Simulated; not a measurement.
AlSiNH3: results and run times by method

AlSiNH3 (SMILES [AlH+][N]=[SiH2]) has 6 atoms, and is taken here with a charge of +1 and with spin multiplicity 1. A run at the r²SCAN-D4/def2-SVP level (65 basis functions) finished in 3.6 s, on 1 thread of an AMD EPYC (Zen 3). Every run below took under ten seconds.

Neighbour distances: Si–N 1.66 Å, Al–N 1.72 Å, Si–H 1.45 to 1.46 Å, Al–H 1.54 Å. Single points, computed with an electronic-structure code. Each one ran with 1 thread of an AMD EPYC (Zen 3).

Method     Basis                    Energy (hartree)  HOMO–LUMO gap (eV)  Wall time  Notes
r²SCAN-D4  def2-SVP (65 functions)  −587.89754        3.75                3.6 s      no search from other starts
HF         STO-3G (26 functions)    −579.90108        –                   0.71 s

No ratio is drawn from the two times, since the runs differ in settings.

The r²SCAN-D4/def2-SVP run was launched with:
    dft run input.yaml --threads 1 --pin off --max-ram 2610MiB --events-out events.jsonl --progress --plain --runs-dir runs

Each time is the wall time of a single run on a host shared with other jobs, which makes it rough. The program was a development build of December 2026, and later builds may differ in speed. Unless noted, its times include a search for a lower state from other starts. The results hold for the settings shown, and need not be converged.
